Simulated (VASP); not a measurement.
# Al7SiCN7 at 2 levels of theory: results, times and hardware

The system is an interface cell of composition Al7SiCN7. A run at the HSE06 level (16 atoms, 4×3×1 k mesh) finished in 14 min in VASP, with 1 MPI rank on an AMD EPYC (Zen 5).

Cell: 16 atoms, edges of 3.081, 4.357 and 12.390 Å, angles of 90°. Single points with forces and stress, computed with VASP 6.6.1. Settings: plane waves to 520 eV with PAW (Al, C, N, Si); no spin polarisation. Each one ran with 1 MPI rank on an AMD EPYC (Zen 5).
- PBEsol (6×4×2 mesh; also fields on a grid): 2.0 min; gap 2.25 eV, largest force 0.013 eV/Å
- HSE06 (4×3×1 mesh; PRECFOCK = Fast): 14 min; gap 3.44 eV, largest force 0.069 eV/Å

No cost ratio is given, since the runs differ in settings. The time of HSE06 includes a first step with PBE, which took 36 s.

Each step of the HSE06 run was launched with `mpirun -np 1 vasp_std > vasp.out`.

Each time is the wall time of a single run on a shared host, where other jobs can slow it. Gaps lie between the cell's highest filled and lowest empty level on the k mesh. Results belong to these settings; their convergence is not shown here.
